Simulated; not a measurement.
How long does CCSD(T) take for ZnSiH4S?

ZnSiH4S has 7 atoms, and is taken here as neutral and with spin multiplicity 1. A run at the CCSD(T)/def2-TZVPP level (204 basis functions) took 2.1 min, on 2 threads of an Arm Neoverse N1. Every run below took under five minutes.

Neighbour distances: Si–S 2.14 Å, S–H 1.34 Å, Si–H 1.48 to 1.49 Å. No bond of normal length joins SiH4S and Zn, which come within 3.37 Å. Single points, computed with an electronic-structure code. Each one ran with 2 threads of an Arm Neoverse N1.

Method     Basis                       Energy (hartree)  Correlation energy (hartree)  HOMO–LUMO gap (eV)  Dipole (D)  Wall time  Notes
BLYP-D4    def2-TZVPP (204 functions)  −2469.61918       –                             4.43                –           4.9 s
revPBE-D4  def2-TZVPP (204 functions)  −2469.29011       –                             4.40                –           4.7 s
B97M-V     def2-TZVPP (204 functions)  −2468.99363       –                             4.38                –           21 s
r²SCAN-D4  def2-TZVPP (204 functions)  −2469.44777       –                             4.91                1.06        12 s       also forces
BHLYP-D4   def2-TZVPP (204 functions)  −2469.49059       –                             7.06                –           8.0 s
HSE06-D4   def2-TZVPP (204 functions)  −2468.99665       –                             5.02                –           7.5 s
PBE0-D4    def2-TZVPP (204 functions)  −2469.01299       –                             5.78                –           7.0 s
B2PLYP     def2-TZVPP (204 functions)  −2468.99244       –                             –                   –           12 s       19 frozen orbitals
MP2        def2-QZVPP (360 functions)  −2467.57047       −0.86778                      –                   –           35 s       19 frozen orbitals
RPA@PBE    def2-TZVPP (204 functions)  −2467.78594       −1.20718                      –                   –           10 s       19 frozen orbitals
CCSD(T)    def2-TZVPP (204 functions)  −2467.47607       −0.83391                      –                   –           2.1 min    19 frozen orbitals

At the same numerical settings on the same kind of machine, B2PLYP/def2-TZVPP took about 2.4 times as long as BLYP-D4/def2-TZVPP, RPA@PBE/def2-TZVPP about 2.1 times and CCSD(T)/def2-TZVPP about 26 times. No ratio to BLYP-D4/def2-TZVPP is drawn for r²SCAN-D4/def2-TZVPP or MP2/def2-QZVPP, since the runs differ in settings.

The CCSD(T)/def2-TZVPP run was launched with:
    dft run in.yaml --threads 2 --pin off --events-out ev --progress --plain --max-ram 4352MiB

Each time is the wall time of a single run on a shared host, where other jobs can slow it. The times of the program are those of a development build of December 2026. Unless noted, its times include a search for a lower state from other starts. The results hold for the settings shown, and need not be converged.
